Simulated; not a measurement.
What HF and r²SCAN cost for ZnSiNH4

ZnSiNH4 (SMILES [NH2+]=[Si+][ZnH2-]) has 7 atoms, and is taken here with a charge of +1 and with spin multiplicity 1. A run at the r²SCAN-D4/def2-SVP level (83 basis functions) needed 2.0 s, on 1 thread of an Intel Xeon Platinum 8259CL (Cascade Lake). Every run below took under ten seconds.

Neighbour distances: Zn–Si 2.78 Å, Si–N 1.67 Å, Zn–H 1.50 Å, N–H 1.02 Å. Single points, computed with an electronic-structure code. Each run used 1 thread of an Intel Xeon Platinum 8259CL (Cascade Lake).

Method     Basis                    Energy (hartree)  HOMO–LUMO gap (eV)  Wall time  Notes
r²SCAN-D4  def2-SVP (83 functions)  −2125.23464       2.01                2.0 s      no search from other starts
HF         STO-3G (36 functions)    −2098.62616       –                   3.3 s

No ratio is drawn from the two times, since the runs differ in settings.

The r²SCAN-D4/def2-SVP run was launched with:
    dft run input.yaml --threads 1 --pin off --max-ram 2610MiB --events-out events.jsonl --progress --plain --runs-dir runs

Times are wall-clock times, each measured once on a shared host, where other jobs can slow it. The program was a development build of December 2026, and later builds may differ in speed. Unless noted, its times include a search for a lower state from other starts. The results hold for the settings shown, and need not be converged.
